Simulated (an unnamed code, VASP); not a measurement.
# LuAgTe2 at 2 levels of theory: results, times and hardware

The system is a crystal of composition LuAgTe2. A relaxation of cell and atoms at the r²SCAN+rVV10 level (4 atoms, 6×6×6 k mesh) took 1.9 min in the unnamed code, on 2 threads of an Arm Neoverse V1.

Starting cell: 4 atoms, space group R-3m, edges of 8.819 Å, angles of 28.5°, 34.47 Å³ per atom. Relaxation of cell and atoms, run with the unnamed code. Further output: fields on a grid. Settings: plane waves to 500 eV with PAW; a 6×6×6 k mesh; no spin polarisation. r²SCAN+rVV10 took 1.9 min on 2 threads of an Arm Neoverse V1. Result: relaxed volume 34.94 Å³/atom, gap 1.07 eV.

Another cell: 4 atoms, space group R-3m, edges of 7.464 Å, angles of 33.8°, 28.68 Å³ per atom. Single point with forces and stress, run with VASP 6.6.1. Settings: plane waves to 520 eV with PAW (Ag, Lu, Te); a 9×9×9 k mesh; no spin polarisation; PBE with 1 MPI rank on an Intel Xeon Platinum 8559C (Emerald Rapids). Result: gap 0.78 eV, pressure 0.1 GPa, largest force 0.021 eV/Å.

The r²SCAN+rVV10 run was launched with `dft run input.yaml --threads 2 --pin off --max-ram 2211MiB --backend cpu --events-out ev --progress --plain --runs-dir out`.

Each time is the wall time of a single run on a shared host, where other jobs can slow it. The unnamed code was a development build of December 2026, and later builds may differ in speed. Gaps are read on the k mesh, which can miss the band edges. Results belong to these settings; their convergence is not shown here.
